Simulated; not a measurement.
# The cost of calculations on SiH2OCl

SiH2OCl has 5 atoms, and is taken here with a charge of −1 and with spin multiplicity 1. A run at the CCSD(T)/def2-TZVPPD level (173 basis functions) took 29 s, on 2 threads of an Arm Neoverse V2. Every run below took under a minute.

Neighbour distances: Si–O 1.56 Å, Cl–H 1.30 Å, Si–H 1.62 Å. No bond of normal length joins SiHO and HCl, which come within 3.59 Å. Single points, computed with an electronic-structure code. Settings: def2-TZVPPD (173 functions). Each run used 2 threads of an Arm Neoverse V2.

| Method | Energy (hartree) | Correlation energy (hartree) | HOMO–LUMO gap (eV) | Wall time | Notes |
| --- | --- | --- | --- | --- | --- |
| PBE-D4 | −825.79429 | – | – | 2.0 s |  |
| r²SCAN-D4 | −826.10405 | – | – | 3.4 s |  |
| B3LYP-D4 | −826.25037 | – | – | 2.5 s |  |
| PBE0-D4 | −825.84422 | – | 2.74 | 2.2 s |  |
| ωB97M-V | −826.13370 | – | – | 7.0 s |  |
| CCSD(T) | −825.14174 | −0.63517 | – | 29 s | 11 frozen orbitals |

With matching settings and hardware, r²SCAN-D4 took about 1.6 times as long as PBE-D4, ωB97M-V about 3.4 times and CCSD(T) about 14 times.

The CCSD(T) run was launched with `dft run in.yaml --threads 2 --pin off --events-out ev --progress --plain --max-ram 4352MiB`.

Each time is the wall time of a single run on a shared host, where other jobs can slow it. The times of the program are those of a development build of December 2026. Unless noted, its times include a search for a lower state from other starts. Results belong to these settings; their convergence is not shown here.
